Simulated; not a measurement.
# What r²SCAN and CCSD(T) cost for CH2MgNNa

CH2MgNNa (SMILES [Na][C]#[N+][MgH2-]) has 6 atoms, and is taken here as neutral and with spin multiplicity 1. A run at the CCSD(T)/def2-TZVPP level (154 basis functions) finished in 93 s, on 1 thread of an Arm Neoverse V2.

Neighbour distances: Mg–N 2.15 Å, Na–C 2.28 Å, C–N 1.16 Å, Mg–H 1.74 Å. Single points, computed with an electronic-structure code. Hardware for each run: 1 thread of an Arm Neoverse V2.

| Method | Basis | Energy (hartree) | Correlation energy (hartree) | HOMO–LUMO gap (eV) | Dipole (D) | Wall time | Notes |
| --- | --- | --- | --- | --- | --- | --- | --- |
| PBE0 | def2-TZVPD (162 functions) | −456.12821 | – | 2.79 | 16.89 | 7.2 s | also forces |
| CCSD(T) | def2-TZVPP (154 functions) | −455.76205 | −0.77558 | – | – | 93 s | 4 frozen orbitals |

No ratio is drawn from the two times, since the runs differ in settings.

Another geometry was used too. Neighbour distances: Mg–N 2.20 Å, Na–C 2.21 Å, C–N 1.15 Å, Mg–H 1.65 Å. Single point, computed with an electronic-structure code. Settings: def2-SVP (71 functions); no search from other starts. r²SCAN-D4 took 2.1 s on 1 thread of an Arm Neoverse V2. Result: energy −456.09894 hartree.

The CCSD(T)/def2-TZVPP run was launched with `dft run input.yaml --threads 1 --pin off --max-ram 2610MiB --events-out events.jsonl --progress --plain --runs-dir runs`.

Times are wall-clock times, each measured once on a shared host, where other jobs can slow it. The program was a development build of December 2026, and later builds may differ in speed. Unless noted, its times include a search for a lower state from other starts. Results belong to these settings; their convergence is not shown here.
